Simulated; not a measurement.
# TiGa2: results and run times by method

The system is a crystal of composition TiGa2. A run at the r²SCAN level (12 atoms, 14×14×14 k mesh) needed 9.5 min, on 4 threads of an Arm Neoverse V2.

Cell: 12 atoms, space group I4_1/amd, edges of 12.557 Å, angles of 162°, 162° and 25.6°, 15.83 Å³ per atom. Single points with forces, stress, bands on a path, DOS, populations and fields on a grid, computed with an electronic-structure code. Settings: a 14×14×14 k mesh; no spin polarisation. Each one ran with 4 threads of an Arm Neoverse V2.

| Method | Basis | Gap (eV) | Pressure (GPa) | Largest force (eV/Å) | Wall time |
| --- | --- | --- | --- | --- | --- |
| PBE | PAW, 420 eV | none | 0.0 | 0.002 | 4.6 min |
| r²SCAN | PAW, 500 eV | none | −3.1 | 0.057 | 9.5 min |

No cost ratio is given, since the runs differ in settings.

The r²SCAN run was launched with `dft run input.yaml --threads 4 --pin off --max-ram 8192MiB --backend cpu --events-out ev --progress --plain --runs-dir out`.

Times are wall-clock times, each measured once on a host shared with other jobs, which makes it rough. The program was a development build of December 2026, and later builds may differ in speed. Results belong to these settings; their convergence is not shown here.
